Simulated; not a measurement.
# WS4: results and run times by method

WS4 has 5 atoms, and is taken here as neutral and with spin multiplicity 3, which need not be its ground state. A run at the MP2/def2-TZVP level (188 basis functions) took 6.0 s, on 4 threads of an AMD EPYC 7R43 (Zen 3), building on an earlier run. Every run below took under a minute.

Neighbour distances: W–S 2.15 to 2.46 Å, S–S 2.03 Å. Single points, computed with an electronic-structure code. Settings: def2-TZVP (188 functions); unrestricted; no search from other starts; core potential; started from an earlier run. Each run used 4 threads of an AMD EPYC 7R43 (Zen 3).

| Method | Energy (hartree) | Correlation energy (hartree) | Wall time | Notes |
| --- | --- | --- | --- | --- |
| PBE-D4 | −1659.44368 | – | 4.2 s |  |
| r²SCAN-D4 | −1659.99510 | – | 10 s |  |
| HF | −1656.67554 | – | 14 s |  |
| PBE0-D4 | −1659.49378 | – | 7.5 s |  |
| ωB97M-V | −1659.86325 | – | 20 s |  |
| MP2 | −1657.72721 | −1.05166 | 6.0 s | 20 frozen orbitals |

No ratio to PBE-D4 is drawn for the higher levels, because of a start from an earlier run. ⟨S²⟩ of the unrestricted determinant reaches 2.49, against 2.00 for a pure spin state.

The MP2 run was launched with `dft run in.yaml --threads 4 --pin off --events-out ev --progress --plain --max-ram 4787MiB`.

Each time is the wall time of a single run on a shared host, where other jobs can slow it. The times of the program are those of a development build of December 2026. Results belong to these settings; their convergence is not shown here.
